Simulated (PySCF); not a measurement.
PrH3O3: results and run times by method

PrH3O3 has 7 atoms, and is taken here with a charge of +1 and with spin multiplicity 1. A run at the r²SCAN level (87 basis functions) needed 6.0 s in PySCF, on 2 threads of an Arm Neoverse V1, building on an earlier run. Every run below took under ten seconds.

Neighbour distances: Pr–O 1.99 Å, O–H 0.97 Å. Single points with forces, run with PySCF 2.14.0. Settings: Pr lcecp-2-SVP with ECP47, O def2-SVP, H def2-SVP (87 functions); density fitting; one f electron in the core, outside the multiplicity; started from an earlier run. Each run used 2 threads of an Arm Neoverse V1.

Method  Energy (hartree)  HOMO–LUMO gap (eV)  Wall time
BP86    −266.59234        4.76                4.8 s
r²SCAN  −266.41534        5.33                6.0 s

No cost ratio is given, because of a start from an earlier run.

The r²SCAN run was launched with:
    OMP_NUM_THREADS=2 python run.py

Each time is the wall time of a single run on a host shared with other jobs, which makes it rough. The results hold for the settings shown, and need not be converged.
